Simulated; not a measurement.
# Ni3Cu2: results and run times by method

The system is a crystal of composition Ni3Cu2. A run at the r²SCAN level (10 atoms, 18×18×2 k mesh) needed 24 min, on 4 threads of an Intel Xeon at 2.5 GHz (Skylake/Cascade Lake).

Cell: 10 atoms, space group P-6m2, edges of 2.508, 2.508 and 20.745 Å, angles of 90°, 90° and 120°, 11.30 Å³ per atom. Single points with forces, stress, bands on a path, DOS, Bader charges, populations and fields on a grid, computed with an electronic-structure code. Settings: an 18×18×2 k mesh; spin-polarised. Each run used 4 threads of an Intel Xeon at 2.5 GHz (Skylake/Cascade Lake).
- LDA (plane waves to 420 eV with PAW): 9.5 min; no gap, pressure −15.8 GPa, largest force 0.064 eV/Å
- PBE (plane waves to 420 eV with PAW; started from an earlier run): 7.0 min; no gap, pressure 0.0 GPa, largest force 0.000 eV/Å
- r²SCAN (plane waves to 500 eV with PAW): 24 min; no gap, pressure −6.3 GPa, largest force 0.081 eV/Å

No ratio to PBE is drawn for r²SCAN, since the runs differ in settings.

The r²SCAN run was launched with `dft run input.yaml --threads 4 --pin off --max-ram 8192MiB --backend cpu --events-out ev --progress --plain --runs-dir out`.

Each time is the wall time of a single run on a shared host, where other jobs can slow it. The times of the program are those of a development build of December 2026. With spin, its times can include a search for a lower state. Some runs may not have reached the lowest state. Results belong to these settings; their convergence is not shown here.
